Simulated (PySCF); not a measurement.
# C6H7Cl: results and run times by method

C6H7Cl (SMILES C=C=CC(Cl)C=C) has 14 atoms, and is taken here as neutral and with spin multiplicity 1. An NMR calculation at the PBE0/3-21G level (81 basis functions) finished in 6.8 s in PySCF, on 1 thread of an Arm Neoverse V1. Every run below took under a minute.

Neighbour distances: C–Cl 1.83 Å, C–C 1.29 to 1.49 Å, C–H 1.08 to 1.09 Å. NMR calculations, computed with PySCF 2.14.0 (with in-house routines). Settings: density fitting. Each one ran with 1 thread of an Arm Neoverse V1.

| Method | Basis | Mean C shielding (ppm) | Mean H shielding (ppm) | HOMO–LUMO gap (eV) | Wall time | Notes |
| --- | --- | --- | --- | --- | --- | --- |
| BP86 | 6-31++G** (172 functions) | 82.8 | 26.46 | 4.55 | 34 s | also field gradients and a triplet excitation |
| PBE0 | 3-21G (81 functions) | 103.2 | 27.83 | 6.94 | 6.8 s | also field gradients |
| ωB97X | pcSseg-1 (161 functions) | 65.9 | 26.50 | 11.27 | 23 s |  |

No ratio to BP86/6-31++G** is drawn for PBE0/3-21G or ωB97X/pcSseg-1, since the runs differ in settings.

Times are wall-clock times, each measured once on a host shared with other jobs, which makes it rough. The results hold for the settings shown, and need not be converged.
